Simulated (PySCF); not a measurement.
What PBE and B3LYP cost for C3H8FNSi

C3H8FNSi (SMILES F[SiH]1CCCN1) has 14 atoms, and is taken here as neutral and with spin multiplicity 1. An NMR calculation at the B3LYP/pcSseg-1 level (149 basis functions) needed 12 s in PySCF, on 1 thread of an Arm Neoverse V2. Every run below took under a minute.

Neighbour distances include: Si–F 1.63 Å, Si–N 1.71 Å, Si–C 1.87 Å, C–N 1.45 Å. NMR calculations, run with PySCF 2.14.0 (with in-house routines). Settings: pcSseg-1 (149 functions); density fitting.

Method  Mean C shielding (ppm)  Mean H shielding (ppm)  HOMO–LUMO gap (eV)  Wall time  Hardware
OPBE    156.3                   28.99                   6.17                18 s       1 thread, Arm Neoverse V2
PBE     149.9                   28.93                   6.00                17 s       1 thread, Arm Neoverse V2
B3LYP   150.0                   29.25                   7.68                12 s       1 thread, Arm Neoverse V2
PBE0    156.3                   29.12                   8.25                13 s       1 thread, Arm Neoverse V1

On like hardware and at like settings, B3LYP took about 0.70 times as long as PBE. A ratio under one can come from fewer iterations or a quieter host. No ratio to PBE is drawn for PBE0, since the runs differ in hardware.

Each time is the wall time of a single run on a shared host, where other jobs can slow it. Results belong to these settings; their convergence is not shown here.
